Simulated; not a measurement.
# The cost of calculations on C5H7ClSi

C5H7ClSi (SMILES CC1=CC=C[SiH]1Cl) has 14 atoms, and is taken here as neutral and with spin multiplicity 1. A run at the CCSD(T)/def2-SVP level (141 basis functions) finished in 31 s, on 2 threads of an Intel Xeon Platinum 8259CL (Cascade Lake). Every run below took under a minute.

Neighbour distances include: Si–Cl 2.09 Å, Si–C 1.87 to 1.89 Å, C–C 1.36 to 1.49 Å, Si–H 1.50 Å. Single points, computed with an electronic-structure code. Each run used 2 threads of an Intel Xeon Platinum 8259CL (Cascade Lake).
- MP2 (def2-TZVPP, 337 functions; 15 frozen orbitals): 22 s; energy −943.07344 hartree, correlation energy −1.10796 hartree
- CCSD(T) (def2-SVP, 141 functions; 15 frozen orbitals): 31 s; energy −942.48253 hartree, correlation energy −0.98886 hartree

No cost ratio is given, since the runs differ in settings.

Another geometry was used too. Neighbour distances include: Si–Cl 2.02 Å, Si–C 1.88 to 1.90 Å, C–C 1.34 to 1.49 Å, Si–H 1.46 Å. Single point, computed with an electronic-structure code. Settings: def2-SVP (141 functions); no search from other starts. r²SCAN-D4 took 3.9 s on 2 threads of an Intel Xeon Platinum 8259CL (Cascade Lake). Result: energy −943.90537 hartree, HOMO–LUMO gap 3.25 eV.

The CCSD(T)/def2-SVP run was launched with `dft run input.yaml --threads 2 --pin off --max-ram 5220MiB --events-out events.jsonl --progress --plain --runs-dir runs`.

Each time is the wall time of a single run on a shared host, where other jobs can slow it. The times of the program are those of a development build of December 2026. Unless noted, its times include a search for a lower state from other starts. The results hold for the settings shown, and need not be converged.
